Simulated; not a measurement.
# What r²SCAN and CCSD(T) cost for C3H6N2O

C3H6N2O (SMILES NC=CN=CO) has 12 atoms, and is taken here as neutral and with spin multiplicity 1. A run at the CCSD(T)/def2-SVP level (114 basis functions) finished in 11 s, on 2 threads of an Intel Xeon Platinum 8488C (Sapphire Rapids). Every run below took under a minute.

Neighbour distances include: C–O 1.35 Å, C–N 1.28 to 1.39 Å, C–C 1.36 Å, O–H 0.98 Å. Single points, computed with an electronic-structure code. Each run used 2 threads of an Intel Xeon Platinum 8488C (Sapphire Rapids).
- MP2 (def2-TZVPP, 270 functions; 6 frozen orbitals): 6.9 s; energy −302.07306 hartree, correlation energy −1.13235 hartree
- CCSD(T) (def2-SVP, 114 functions; 6 frozen orbitals): 11 s; energy −301.58000 hartree, correlation energy −0.98940 hartree

No ratio is drawn from the two times, since the runs differ in settings.

Another geometry was used too. Neighbour distances include: C–O 1.35 Å, C–N 1.26 to 1.38 Å, C–C 1.34 Å, O–H 0.97 Å. Single point, computed with an electronic-structure code. Settings: def2-SVP (114 functions); no search from other starts. r²SCAN-D4 took 1.7 s on 2 threads of an Intel Xeon Platinum 8488C (Sapphire Rapids). Result: energy −302.22932 hartree, HOMO–LUMO gap 4.03 eV.

The CCSD(T)/def2-SVP run was launched with `dft run input.yaml --threads 2 --pin off --max-ram 5220MiB --events-out events.jsonl --progress --plain --runs-dir runs`.

Times are wall-clock times, each measured once on a shared host, where other jobs can slow it. The program was a development build of December 2026, and later builds may differ in speed. Unless noted, its times include a search for a lower state from other starts. The results hold for the settings shown, and need not be converged.
